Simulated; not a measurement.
C2H7MgNO at 8 levels of theory: results, times and hardware

C2H7MgNO (SMILES C[N](C)[Mg][OH]) has 12 atoms, and is taken here as neutral and with spin multiplicity 1. A run at the CCSD(T)/cc-pVDZ level (109 basis functions) needed 2.0 min, on 1 thread of an Arm Neoverse V1. Every run below took under five minutes.

Neighbour distances include: Mg–O 1.77 Å, Mg–N 1.89 Å, C–N 1.44 Å, O–H 0.95 Å. Single points, run with an electronic-structure code. Each run used 1 thread of an Arm Neoverse V1.

Method   Basis                    Energy (hartree)  Correlation energy (hartree)  HOMO–LUMO gap (eV)  Wall time  Notes
PBE      cc-pVDZ (109 functions)  −410.12651        –                             2.41                13 s
SVWN5    cc-pVDZ (109 functions)  −407.81516        –                             2.34                9.0 s
r²SCAN   cc-pVDZ (109 functions)  −410.37447        –                             3.06                26 s
HF       cc-pVDZ (109 functions)  −408.77600        –                             9.93                7.2 s
B3LYP    6-31G* (93 functions)    −410.51423        –                             3.95                12 s
PBE0     cc-pVDZ (109 functions)  −410.16921        –                             4.44                17 s
MP2      cc-pVDZ (109 functions)  −409.46522        −0.68921                      –                   6.6 s      5 frozen orbitals
CCSD(T)  cc-pVDZ (109 functions)  −409.52737        −0.75136                      –                   2.0 min    5 frozen orbitals

On like hardware and at like settings, r²SCAN/cc-pVDZ took about 2.0 times as long as PBE/cc-pVDZ, and PBE0/cc-pVDZ about 1.3 times. No ratio to PBE/cc-pVDZ is drawn for B3LYP/6-31G*, MP2/cc-pVDZ or CCSD(T)/cc-pVDZ, because of different settings or possibly different loads on the hosts. MP2/cc-pVDZ gives 92 % of the correlation energy of CCSD(T)/cc-pVDZ.

The CCSD(T)/cc-pVDZ run was launched with:
    dft run in.yaml --threads 1 --pin off --max-ram 2610MiB --events-out events.jsonl --progress --plain --runs-dir runs

Times are wall-clock times, each measured once on a host shared with other jobs, which makes it rough. The times of the program are those of a development build of December 2026. Unless noted, its times include a search for a lower state from other starts. The results hold for the settings shown, and need not be converged.
